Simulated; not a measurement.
# The cost of calculations on Ga3Al2P5

The system is a crystal of composition Ga3Al2P5. A run at the r²SCAN level (10 atoms, 10×10×10 k mesh) needed 2.5 min, on 4 threads of an AMD EPYC 9R45 (Zen 5). Every run below took under ten minutes.

Cell: 10 atoms, space group I-4m2, edges of 14.040 Å, angles of 164.1°, 164.1° and 22.6°, 20.88 Å³ per atom. Single points with forces and stress, run with an electronic-structure code. Settings: no spin polarisation.

| Method | Basis | k mesh | Gap (eV) | Pressure (GPa) | Largest force (eV/Å) | Wall time | Hardware | Notes |
| --- | --- | --- | --- | --- | --- | --- | --- | --- |
| PBE | PAW, 420 eV | 6×6×6 | 1.57 | 0.0 | 0.001 | 3.3 s | 4 threads, AMD EPYC 9R45 (Zen 5) |  |
| PBEsol | PAW, 420 eV | 10×10×10 | 1.45 | −2.4 | 0.104 | 4.8 min | 4 threads, AMD EPYC (Zen 3) | also bands on a path, DOS, Bader charges, populations and fields on a grid |
| r²SCAN | PAW, 500 eV | 10×10×10 | 1.87 | −2.0 | 0.077 | 2.5 min | 4 threads, AMD EPYC 9R45 (Zen 5) | also bands on a path, DOS, Bader charges, populations and fields on a grid |

No ratio to PBE is drawn for r²SCAN, since the runs differ in settings.

The r²SCAN run was launched with `dft run input.yaml --threads 4 --pin off --max-ram 8192MiB --backend cpu --events-out ev --progress --plain --runs-dir out`.

Times are wall-clock times, each measured once on a shared host, where other jobs can slow it. The program was a development build of December 2026, and later builds may differ in speed. Gaps are read on the k mesh, which can miss the band edges. Results belong to these settings; their convergence is not shown here.
